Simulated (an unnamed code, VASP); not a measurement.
# The cost of calculations on Mg2TeS

The system is a crystal of composition Mg2TeS. A run at the G₀W₀@PBE level (4 atoms, 4×4×2 k mesh) needed 12 min in VASP, with 1 MPI rank on an Intel Xeon.

Cell: 4 atoms, space group P4/mmm, edges of 3.988, 3.988 and 5.592 Å, angles of 90°, 22.23 Å³ per atom. Single points, computed with VASP 6.6.1. Settings: no spin polarisation.

| Method | Basis | k mesh | Gap (eV) | Pressure (GPa) | Wall time | Hardware | Notes |
| --- | --- | --- | --- | --- | --- | --- | --- |
| PBE | PAW (Mg, S, Te), 600 eV | 4×4×2 | 0.95 | 0.9 | 19 s | 1 MPI rank, AMD EPYC (Zen 5) | also forces and stress |
| r²SCAN | PAW (Mg, S, Te), 660 eV | 4×4×2 | 1.51 | −0.1 | 88 s | 1 MPI rank, AMD EPYC (Zen 5) | also forces and stress |
| HSE06 | PAW (Mg, S, Te), 520 eV | 4×4×2 | 1.70 | −0.6 | 4.6 min | 1 MPI rank, Intel Xeon | also forces and stress |
| PBE0 | PAW (Mg, S, Te), 520 eV | 4×4×4 | 2.40 | −0.7 | 47 min | 1 MPI rank, Intel Xeon Platinum 8375C (Ice Lake) | also forces, stress and fields on a grid |
| G₀W₀@LDA | PAW (Mg_GW, S_GW, Te_GW), 500 eV | 4×4×2 | 1.94 | – | 12 min | 1 MPI rank, AMD EPYC (Zen 5) | 342 bands; screening to 140 eV; PRECFOCK = Fast |
| G₀W₀@PBE | PAW (Mg_GW, S_GW, Te_GW), 500 eV | 4×4×2 | 1.98 | – | 12 min | 1 MPI rank, Intel Xeon | 342 bands; screening to 140 eV; PRECFOCK = Fast |
| G₀W₀@r²SCAN | PAW (Mg_GW, S_GW, Te_GW), 500 eV | 4×4×2 | 2.28 | – | 12 min | 1 MPI rank, Intel Xeon | 342 bands; screening to 140 eV; PRECFOCK = Fast |

No ratio to PBE is drawn for the higher levels, since the runs differ in hardware or settings. The 1.94 eV of G₀W₀@LDA is a quasiparticle gap; its starting point has 0.83 eV. The times of r²SCAN, HSE06 and PBE0 include a first step with PBE, which took 16 s, 14 s and 38 s. Of the 12 min for G₀W₀@r²SCAN, the GW step itself took 6.1 min.

The cell is the same as above. Single points, run with the unnamed code. Settings: no spin polarisation.

| Method | Basis | k mesh | Gap (eV) | Pressure (GPa) | Notes |
| --- | --- | --- | --- | --- | --- |
| PBE | PAW, 420 eV | 4×4×4 | 0.98 | 1.0 | also forces, stress and fields on a grid |
| r²SCAN | PAW, 500 eV | 6×6×4 | 1.56 | 0.0 | also forces and stress |
| PBE0 | PAW, 420 eV | 4×4×4 | 2.41 | −0.3 | also forces, stress and bands on a path |
| G₀W₀@PBE | PAW, 420 eV | 4×4×2 | 1.99 | – | 614 empty bands; screening to 210 eV; contour deformation |

No ratio to PBE is drawn for r²SCAN, PBE0 or G₀W₀@PBE, since the runs differ in hardware and settings. The gap is 1.43 eV wider with PBE0 than with PBE. The 1.99 eV of G₀W₀@PBE is a quasiparticle gap; its starting point has 0.98 eV.

Starting cell: 4 atoms, space group P4/mmm, edges of 4.008, 4.008 and 5.618 Å, angles of 90°, 22.56 Å³ per atom. Relaxation of cell and atoms, computed with VASP 6.6.1. Settings: plane waves to 600 eV with PAW (Mg, S, Te); a 6×6×4 k mesh; no spin polarisation. r²SCAN took 3.8 min with 1 MPI rank on an AMD EPYC 9R45 (Zen 5). Result: relaxed volume 22.16 Å³/atom, gap 1.52 eV.

The time of r²SCAN includes a first step with PBE, which took 16 s.

Each step of the G₀W₀@PBE (VASP) run was launched with `mpirun -np 1 vasp_std > vasp.out`.

Each time is the wall time of a single run on a shared host, where other jobs can slow it. The unnamed code was a development build of December 2026. Gaps are read on the k mesh, which can miss the band edges. The results hold for the settings shown, and need not be converged.
